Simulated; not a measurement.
# How long does HSE06 take for Zr31AsO64?

The system is a supercell of composition Zr31AsO64 with a charge of −1 per cell. A run at the HSE06 level (96 atoms, 1×1×1 k mesh) took 2.6 min, on 8 threads of an AMD EPYC 7R43 (Zen 3), building on an earlier run. Every run below took under five minutes.

Cell: 96 atoms, edges of 10.241, 10.241 and 10.568 Å, angles of 90°, 11.55 Å³ per atom. Single points with forces, computed with an electronic-structure code. Settings: no spin polarisation. Each one ran with 8 threads of an AMD EPYC 7R43 (Zen 3).

| Method | Basis | k mesh | Gap (eV) | Largest force (eV/Å) | Wall time | Notes |
| --- | --- | --- | --- | --- | --- | --- |
| PBE | PAW (an earlier set), 420 eV | 2×2×2 shifted | 3.32 | 0.059 | 80 s | started from an earlier run; also populations and analysis of states |
| r²SCAN | PAW (an earlier set), 500 eV | 1×1×1 | 3.80 | 0.779 | 15 s |  |
| HSE06 | PAW (an earlier set), 420 eV | 1×1×1 | 4.71 | 0.938 | 2.6 min | started from an earlier run; also populations and analysis of states |

No ratio to PBE is drawn for r²SCAN or HSE06, since the runs differ in settings.

The HSE06 run was launched with `dft run input.yaml --threads 8 --pin off --max-ram 19783MiB --backend cpu --events-out ev --progress --plain --runs-dir out`.

Times are wall-clock times, each measured once on a host shared with other jobs, which makes it rough. The times of the program are those of a development build of December 2026. Gaps lie between the cell's highest filled and lowest empty level on the k mesh. Results belong to these settings; their convergence is not shown here.
